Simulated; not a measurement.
# How long does B3LYP take for C2HBrFI?

C2HBrFI (SMILES FC(I)=CBr) has 6 atoms, and is taken here as neutral and with spin multiplicity 1. A geometry optimisation at the B3LYP-D4/def2-SVPD level (147 basis functions) needed 63 s, on 1 thread of an Arm Neoverse V2. Every run below took under five minutes.

Neighbour distances at the start include: C–I 2.11 Å, C–Br 1.89 Å, C–F 1.33 Å, C–C 1.34 Å. Geometry optimisations, computed with an electronic-structure code. Settings: def2-SVPD (147 functions); core potential. Each one ran with 1 thread of an Arm Neoverse V2.

| Method | Energy (hartree) | Dipole (D) | Wall time |
| --- | --- | --- | --- |
| PBE-D4 | −3047.46599 | 1.36 | 26 s |
| B3LYP-D4 | −3048.17016 | 1.50 | 63 s |

No cost ratio is given, because of possibly different numbers of steps.

The B3LYP-D4 run was launched with `dft run input.yaml --threads 1 --pin off --max-ram 2560MiB --backend cpu --events-out ev --progress --plain --runs-dir out`.

Times are wall-clock times, each measured once on a shared host, where other jobs can slow it. The program was a development build of December 2026, and later builds may differ in speed. Unless noted, its times include a search for a lower state from other starts. The results hold for the settings shown, and need not be converged.
